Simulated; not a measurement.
# The cost of calculations on SrI2

The system is a crystal of composition SrI2. A relaxation of cell and atoms at the r²SCAN+rVV10 level (6 atoms, 4×4×6 k mesh) finished in 4.3 min, on 2 threads of an Arm Neoverse V2.

Starting cell: 6 atoms, space group Pnnm, edges of 7.315, 7.683 and 4.847 Å, angles of 90°, 45.40 Å³ per atom. Relaxation of cell and atoms, computed with an electronic-structure code. Further output: fields on a grid. Settings: plane waves to 500 eV with PAW; a 4×4×6 k mesh; no spin polarisation. r²SCAN+rVV10 took 4.3 min on 2 threads of an Arm Neoverse V2. Result: relaxed volume 46.14 Å³/atom, gap 4.29 eV.

Starting cell: 6 atoms, space group Pnnm, edges of 7.329, 7.472 and 4.880 Å, angles of 90°, 44.54 Å³ per atom. Relaxation of cell and atoms, computed with an electronic-structure code. Further output: fields on a grid. Settings: plane waves to 420 eV with PAW; a 4×4×4 k mesh; no spin polarisation. PBEsol took 92 s on 2 threads of an Arm Neoverse V2. Result: relaxed volume 45.40 Å³/atom, gap 3.77 eV.

The r²SCAN+rVV10 run was launched with `dft run input.yaml --threads 2 --pin off --max-ram 2211MiB --backend cpu --events-out ev --progress --plain --runs-dir out`.

Each time is the wall time of a single run on a host shared with other jobs, which makes it rough. The times of the program are those of a development build of December 2026. Gaps are read on the k mesh, which can miss the band edges. Results belong to these settings; their convergence is not shown here.
